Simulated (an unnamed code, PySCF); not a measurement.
# Timings for C6H15BO3: PBE, CCSD(T) and more

C6H15BO3 has 25 atoms, and is taken here as neutral and with spin multiplicity 1. A run at the CCSD(T)/def2-TZVP level (400 basis functions) needed 24 s in the unnamed code, on one NVIDIA H100 GPU and 2 threads of an AMD EPYC 7R13 (Zen 3), building on an earlier run.

Neighbour distances: C–O 1.42 Å, B–O 1.37 to 1.38 Å, C–C 1.52 Å, C–H 1.11 to 1.12 Å. Single points, run with the unnamed code. Settings: no search from other starts. Each one ran with one NVIDIA H100 GPU and 2 threads of an AMD EPYC 7R13 (Zen 3).

| Method | Basis | Energy (hartree) | Correlation energy (hartree) | HOMO–LUMO gap (eV) | Dipole (D) | Wall time | Notes |
| --- | --- | --- | --- | --- | --- | --- | --- |
| PBE-D4 | def2-TZVP (400 functions) | −487.91326 | – | 6.46 | – | 8.5 s | started from an earlier run |
| r²SCAN-D4 | def2-TZVP (400 functions) | −488.24143 | – | 7.41 | 2.50 | 11 s | started from an earlier run; also forces |
| HF | def2-TZVP (400 functions) | −485.53921 | – | 15.21 | – | 11 s | started from an earlier run |
| B3LYP-D4 | 6-31G (120 functions) | −488.21534 | – | 9.14 | – | 4.5 s |  |
| HSE06-D4 | def2-TZVP (400 functions) | −487.93033 | – | 8.02 | – | 9.5 s | started from an earlier run |
| PBE0-D4 | def2-TZVP (400 functions) | −487.95821 | – | 8.79 | 2.57 | 9.0 s | started from an earlier run; also forces |
| B2PLYP | def2-TZVP (400 functions) | −488.10153 | – | – | – | 6.5 s | 10 frozen orbitals; started from an earlier run |
| RPA@PBE | def2-TZVP (400 functions) | −488.35661 | −2.92584 | – | – | 10 s | 10 frozen orbitals; started from an earlier run |
| CCSD(T) | def2-TZVP (400 functions) | −487.50389 | −1.96467 | – | – | 24 s | 10 frozen orbitals; started from an earlier run |

No ratio to PBE-D4/def2-TZVP is drawn for the higher levels, because of different settings or a start from an earlier run. A busy host probably lengthened several of these runs.

Another geometry was used too. Neighbour distances: C–O 1.41 Å, B–O 1.36 Å, C–C 1.51 Å, C–H 1.10 Å. Single points, computed with the unnamed code. Settings: def2-TZVPP. Hardware for each run: one NVIDIA H100 GPU and 4 threads of an AMD EPYC 7R13 (Zen 3).

| Method | Energy (hartree) | Dipole (D) | Wall time | Notes |
| --- | --- | --- | --- | --- |
| PBE-D4 | −487.92902 | 0.27 | 5.0 s | also forces |
| MP2 | −487.40829 | – | 3.7 s |  |

No ratio is drawn from the two times, since the runs differ in settings.

Neighbour distances: C–O 1.41 Å, B–O 1.36 Å, C–C 1.51 Å, C–H 1.10 Å. NMR calculations, run with PySCF 2.14.0 (with in-house routines). Settings: pcSseg-1 (245 functions); density fitting. Each run used 1 thread of an AMD EPYC 9R45 (Zen 5).

| Method | Mean C shielding (ppm) | Mean H shielding (ppm) | HOMO–LUMO gap (eV) | Notes |
| --- | --- | --- | --- | --- |
| PBE | 139.2 | 28.92 | 7.03 |  |
| PBE0 | 144.8 | 29.04 | 9.44 | also field gradients |

The CCSD(T)/def2-TZVP run was launched with `dft run in.yaml --threads 2 --pin off --events-out ev --progress --plain --max-ram 32768MiB --backend cuda --devices 0, --max-vram 18GiB`.

Each time is the wall time of a single run on a shared host, where other jobs can slow it. Other jobs may have used the GPU too. The unnamed code was a development build of December 2026, and later builds may differ in speed. Unless noted, its times include a search for a lower state from other starts. The results hold for the settings shown, and need not be converged.
